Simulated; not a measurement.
# Timings for Nb2O5: PBE, CCSD(T) and more

Nb2O5 has 7 atoms, and is taken here as neutral and with spin multiplicity 3, which need not be its ground state. A run at the CCSD(T)/def2-SVP level (132 basis functions) took 3.6 min, on 4 threads of an Arm Neoverse V2, building on an earlier run.

Neighbour distances: Nb–Nb 2.89 Å, Nb–O 1.69 to 1.94 Å, O–O 1.43 Å. Single points, run with an electronic-structure code. Settings: unrestricted; no search from other starts. Each one ran with 4 threads of an Arm Neoverse V2.

| Method | Basis | Energy (hartree) | Correlation energy (hartree) | Wall time | Notes |
| --- | --- | --- | --- | --- | --- |
| PBE-D4 | def2-TZVP (235 functions) | −490.11993 | – | 5.5 s | core potential; started from an earlier run |
| r²SCAN-D4 | def2-TZVP (235 functions) | −490.32044 | – | 13 s | core potential; started from an earlier run |
| HF | STO-3G (79 functions) | −7801.55131 | – | 2.1 s |  |
| PBE0-D4 | def2-TZVP (235 functions) | −489.99088 | – | 9.5 s | core potential; started from an earlier run |
| ωB97M-V | def2-TZVP (235 functions) | −490.12984 | – | 67 s | core potential; started from an earlier run |
| B2PLYP | def2-TZVP (235 functions) | −489.98692 | – | 14 s | 5 frozen orbitals; core potential; started from an earlier run |
| MP2 | def2-TZVP (235 functions) | −489.28637 | −1.94594 | 8.0 s | 5 frozen orbitals; core potential; started from an earlier run |
| CCSD(T) | def2-SVP (132 functions) | −488.40544 | −1.57271 | 3.6 min | 5 frozen orbitals; core potential; started from an earlier run |

No ratio to PBE-D4/def2-TZVP is drawn for the higher levels, because of different settings or a start from an earlier run.

The CCSD(T)/def2-SVP run was launched with `dft run in.yaml --threads 4 --pin off --events-out ev --progress --plain --max-ram 4787MiB`.

Times are wall-clock times, each measured once on a shared host, where other jobs can slow it. The times of the program are those of a development build of December 2026. Results belong to these settings; their convergence is not shown here.
